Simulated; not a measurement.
# Ta5Si3 at 3 levels of theory: results, times and hardware

Ta5Si3 has 8 atoms, and is taken here as neutral and with spin multiplicity 2. A run at the PBE0-D4/def2-TZVP level (311 basis functions) finished in 4.6 min, on 4 threads of an Arm Neoverse V2. Every run below took under five minutes.

Neighbour distances: Ta–Ta 2.54 to 4.04 Å, Ta–Si 2.52 to 2.67 Å, Si–Si 2.37 to 2.55 Å. Single points, computed with an electronic-structure code. Settings: def2-TZVP (311 functions); unrestricted; no search from other starts; core potential. Each one ran with 4 threads of an Arm Neoverse V2.
- PBE-D4 (started from an earlier run): 27 s; energy −1153.35393 hartree
- r²SCAN-D4 (started from an earlier run): 3.2 min; energy −1153.61894 hartree
- PBE0-D4: 4.6 min; energy −1153.12795 hartree

No ratio to PBE-D4 is drawn for r²SCAN-D4 or PBE0-D4, because of different settings or a start from an earlier run.

The PBE0-D4 run was launched with `dft run in.yaml --threads 4 --pin off --events-out ev --progress --plain --max-ram 6963MiB`.

Each time is the wall time of a single run on a host shared with other jobs, which makes it rough. The times of the program are those of a development build of December 2026. Results belong to these settings; their convergence is not shown here.
